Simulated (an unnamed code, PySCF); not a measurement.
# C3H7N3Si: results and run times by method

C3H7N3Si (SMILES Cc1ncnn1[SiH3]) has 14 atoms, and is taken here as neutral and with spin multiplicity 1. A run at the CCSD(T)/def2-SVP level (137 basis functions) finished in 25 s in the unnamed code, on 4 threads of an Arm Neoverse V1.

Neighbour distances include: Si–N 1.79 Å, N–N 1.37 Å, C–N 1.32 to 1.37 Å, C–C 1.49 Å. Single points, computed with the unnamed code. Hardware for each run: 4 threads of an Arm Neoverse V1.

| Method | Basis | Energy (hartree) | Correlation energy (hartree) | Wall time | Notes |
| --- | --- | --- | --- | --- | --- |
| MP2 | def2-TZVPP (326 functions) | −571.29216 | −1.21199 | 14 s | 11 frozen orbitals |
| CCSD(T) | def2-SVP (137 functions) | −570.73446 | −1.07708 | 25 s | 11 frozen orbitals |

No ratio is drawn from the two times, since the runs differ in settings.

Another geometry was used too. Neighbour distances include: Si–N 1.68 Å, N–N 1.36 Å, C–N 1.26 to 1.40 Å, C–C 1.47 Å. TDDFT calculation with polarisability and fields on a grid, run with PySCF 2.14.0 (with in-house routines). Settings: def2-SVPD (200 functions); density fitting; CAM-B3LYP (5 singlets and 2 triplets). Result: lowest singlet excitation 6.40 eV, HOMO–LUMO gap 9.64 eV.

Another geometry was used too. Neighbour distances include: Si–N 1.76 Å, N–N 1.36 Å, C–N 1.30 to 1.36 Å, C–C 1.48 Å. Single point, computed with the unnamed code. Settings: def2-SVP (137 functions); no search from other starts. r²SCAN-D4 took 1.7 s on 4 threads of an Arm Neoverse V1. Result: energy −571.79743 hartree.

The CCSD(T)/def2-SVP run was launched with `dft run input.yaml --threads 4 --pin off --max-ram 7830MiB --events-out events.jsonl --progress --plain --runs-dir runs`.

Each time is the wall time of a single run on a shared host, where other jobs can slow it. The times of the unnamed code are those of a development build of December 2026. Unless noted, its times include a search for a lower state from other starts. Results belong to these settings; their convergence is not shown here.
